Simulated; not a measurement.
# LiLa35O53 at 3 levels of theory: results, times and hardware

The system is a supercell of composition LiLa35O53 with a charge of −1 per cell. A run at the HSE06 level (89 atoms, 1×1×1 k mesh) finished in 19 min, on 8 threads of an Intel Xeon at 2.7 GHz, building on an earlier run.

Cell: 89 atoms, edges of 11.822, 11.822 and 12.376 Å, angles of 90°, 90° and 120°, 16.83 Å³ per atom. Single points with forces, computed with an electronic-structure code. Settings: spin-polarised; total moment held. Hardware for each run: 8 threads of an Intel Xeon at 2.7 GHz.

| Method | Basis | k mesh | Gap (eV) | Largest force (eV/Å) | Net moment (μB) | Wall time | Notes |
| --- | --- | --- | --- | --- | --- | --- | --- |
| PBE | PAW (an earlier set), 420 eV | 2×2×2 shifted | 0.86 | 0.042 | 1.00 | 5.5 min | started from an earlier run; also populations, field gradients and analysis of states |
| r²SCAN | PAW (an earlier set), 500 eV | 1×1×1 | 1.13 | 0.067 | 1.00 | 93 s |  |
| HSE06 | PAW (an earlier set), 420 eV | 1×1×1 | 1.58 | 0.186 | 1.00 | 19 min | started from an earlier run; also populations, field gradients and analysis of states |

No ratio to PBE is drawn for r²SCAN or HSE06, since the runs differ in settings.

The HSE06 run was launched with `dft run input.yaml --threads 8 --pin off --max-ram 19783MiB --backend cpu --events-out ev --progress --plain --runs-dir out`.

Times are wall-clock times, each measured once on a host shared with other jobs, which makes it rough. The times of the program are those of a development build of December 2026. With spin, its times can include a search for a lower state. Gaps lie between the cell's highest filled and lowest empty level on the k mesh. The results hold for the settings shown, and need not be converged.
